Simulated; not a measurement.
# C8H5NO2RuS: results and run times by method

C8H5NO2RuS has 18 atoms, and is taken here with a charge of −1 and with spin multiplicity 2. A run at the PBE0-D4/def2-TZVP level (448 basis functions) needed 54 s, on 4 threads of an AMD EPYC 7R43 (Zen 3). Every run below took under a minute.

Neighbour distances include: Ru–S 2.43 Å, Ru–C 1.86 to 2.29 Å, C–S 1.69 Å, C–O 1.16 Å. Single points, run with an electronic-structure code. Settings: def2-TZVP (448 functions); unrestricted; no search from other starts; core potential. Each run used 4 threads of an AMD EPYC 7R43 (Zen 3).
- PBE-D4 (started from an earlier run): 24 s; energy −1005.82342 hartree
- r²SCAN-D4 (started from an earlier run): 51 s; energy −1006.27999 hartree
- PBE0-D4: 54 s; energy −1005.79278 hartree

No ratio to PBE-D4 is drawn for r²SCAN-D4 or PBE0-D4, because of different settings or a start from an earlier run. The highest filled level lies above zero in at least one run, where the extra charge is then held only by the finite basis.

The PBE0-D4 run was launched with `dft run in.yaml --threads 4 --pin off --events-out ev --progress --plain --max-ram 6963MiB`.

Times are wall-clock times, each measured once on a host shared with other jobs, which makes it rough. The program was a development build of December 2026, and later builds may differ in speed. Results belong to these settings; their convergence is not shown here.
